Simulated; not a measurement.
# C3H5BF2S at 3 levels of theory: results, times and hardware

C3H5BF2S (SMILES FB(F)CC1CS1) has 12 atoms, and is taken here as neutral and with spin multiplicity 1. A run at the CCSD(T)/def2-SVP level (127 basis functions) finished in 23 s, on 2 threads of an Intel Xeon at 2.7 GHz.

Neighbour distances include: C–S 1.83 to 1.85 Å, B–F 1.33 to 1.34 Å, C–C 1.49 to 1.52 Å, B–C 1.59 Å. Single points, run with an electronic-structure code. Hardware for each run: 2 threads of an Intel Xeon at 2.7 GHz.

| Method | Basis | Energy (hartree) | Correlation energy (hartree) | Wall time | Notes |
| --- | --- | --- | --- | --- | --- |
| MP2 | def2-TZVPP (298 functions) | −739.14107 | −1.26952 | 9.3 s | 11 frozen orbitals |
| CCSD(T) | def2-SVP (127 functions) | −738.39873 | −1.06993 | 23 s | 11 frozen orbitals |

No cost ratio is given, since the runs differ in settings.

Another geometry was used too. Neighbour distances include: C–S 1.80 to 1.81 Å, B–F 1.32 Å, C–C 1.48 to 1.51 Å, B–C 1.58 Å. Single point, run with an electronic-structure code. Settings: def2-SVP (127 functions); no search from other starts. r²SCAN-D4 took 2.3 s on 2 threads of an Intel Xeon at 2.7 GHz. Result: energy −739.58803 hartree.

The CCSD(T)/def2-SVP run was launched with `dft run input.yaml --threads 2 --pin off --max-ram 4350MiB --events-out events.jsonl --progress --plain --runs-dir runs`.

Times are wall-clock times, each measured once on a host shared with other jobs, which makes it rough. The program was a development build of December 2026, and later builds may differ in speed. Unless noted, its times include a search for a lower state from other starts. The results hold for the settings shown, and need not be converged.
